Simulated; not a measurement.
# InH2O: results and run times by method

InH2O has 4 atoms, and is taken here with a charge of +1 and with spin multiplicity 3, which need not be its ground state. A run at the r²SCAN-D4/def2-SVP level (50 basis functions) took 2.4 s, on 1 thread of an Intel Xeon Platinum 8175M (Skylake). Every run below took under ten seconds.

Neighbour distances: In–O 2.09 Å, O–H 0.97 Å. No bond of normal length joins InHO and H, which come within 2.80 Å. Single points, computed with an electronic-structure code. Settings: unrestricted. Hardware for each run: 1 thread of an Intel Xeon Platinum 8175M (Skylake).

| Method | Basis | Energy (hartree) | Wall time | Notes |
| --- | --- | --- | --- | --- |
| r²SCAN-D4 | def2-SVP (50 functions) | −266.12919 | 2.4 s | no search from other starts; core potential |
| HF | STO-3G (34 functions) | −5757.58379 | 5.4 s |  |

No cost ratio is given, since the runs differ in settings.

The r²SCAN-D4/def2-SVP run was launched with `dft run input.yaml --threads 1 --pin off --max-ram 2610MiB --events-out events.jsonl --progress --plain --runs-dir runs`.

Each time is the wall time of a single run on a shared host, where other jobs can slow it. The times of the program are those of a development build of December 2026. Unless noted, its times include a search for a lower state from other starts. Results belong to these settings; their convergence is not shown here.
